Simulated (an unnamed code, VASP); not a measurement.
The cost of calculations on K2NaVF6

The system is a crystal of composition K2NaVF6. A run at the r²SCAN level (10 atoms, 4×4×4 k mesh) finished in 13 s in the unnamed code, on 1 thread of an Arm Neoverse V2.

Starting cell: 10 atoms, space group Fm-3m, edges of 5.993 Å, angles of 60°, 15.22 Å³ per atom. Relaxations of cell and atoms, run with VASP 6.6.1. Further output: populations. Settings: plane waves to 600 eV with PAW (F, K_sv, Na_pv, V_sv); spin-polarised.

Method        k mesh  Relaxed volume (Å³/atom)  Gap (eV)  Net moment (μB)  Hardware                                                  Notes
PBE-D3(BJ)+U  6×6×6   14.72                     none      2.00             4 MPI ranks, Intel Xeon Platinum 8488C (Sapphire Rapids)  U = 3.25 eV on V
PBEsol        5×5×5   14.27                     none      2.00             1 MPI rank, AMD EPYC (Zen 5)

Another cell: 10 atoms, space group Fm-3m, edges of 6.063 Å, angles of 60°, 15.76 Å³ per atom. Single point with forces and stress, run with the unnamed code. Settings: plane waves to 500 eV with PAW; a 4×4×4 k mesh; no spin polarisation. r²SCAN took 13 s on 1 thread of an Arm Neoverse V2. Result: no gap, pressure −8.2 GPa, largest force 1.624 eV/Å.

The forces show that the atoms are well away from equilibrium.

The r²SCAN run was launched with:
    dft run input.yaml --threads 1 --pin off --max-ram 2560MiB --backend cpu --events-out ev --progress --plain --runs-dir out

Times are wall-clock times, each measured once on a shared host, where other jobs can slow it. The times of the unnamed code are those of a development build of December 2026. Results belong to these settings; their convergence is not shown here.
